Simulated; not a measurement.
# The cost of calculations on BeZn16Sn16P32

The system is a supercell of composition BeZn16Sn16P32 with a charge of +1 per cell. A run at the HSE06 level (65 atoms, 1×1×1 shifted k mesh) needed 53 s, on one NVIDIA GB200 GPU and 8 threads of an Arm Neoverse V2. Every run below took under a minute.

Cell: 65 atoms, edges of 11.244, 11.244 and 11.281 Å, angles of 90°, 21.94 Å³ per atom. Single point with forces, populations and analysis of states, computed with an electronic-structure code. Settings: plane waves to 420 eV with PAW; a 1×1×1 shifted k mesh; spin-polarised; symmetry off. HSE06 took 53 s on one NVIDIA GB200 GPU and 8 threads of an Arm Neoverse V2. Result: largest force 0.408 eV/Å.

At one k point in this cell, the results of HSE06 may be off.

Starting cell: 65 atoms, edges of 11.244, 11.244 and 11.281 Å, angles of 90°, 21.94 Å³ per atom. Its atoms' positions may differ from those above. Relaxation of the atoms, computed with an electronic-structure code. Further output: populations. Settings: plane waves to 420 eV with PAW; a 1×1×1 shifted k mesh; spin-polarised; symmetry off. PBEsol took 6.6 s on one NVIDIA GB200 GPU and 8 threads of an Arm Neoverse V2. Result: gap 0.16 eV, net moment 1.00 μB.

The HSE06 run was launched with `dft run in.yaml --threads 8 --pin off --max-ram 118750MiB --runs-dir r --events-out ev --progress --plain --backend cuda --devices 0, --max-vram 170GiB`.

Times are wall-clock times, each measured once on a shared host, where other jobs can slow it. Other jobs may have used the GPU too. The program was a development build of December 2026, and later builds may differ in speed. With spin, its times can include a search for a lower state. Gaps lie between the cell's highest filled and lowest empty level on the k mesh. The results hold for the settings shown, and need not be converged.
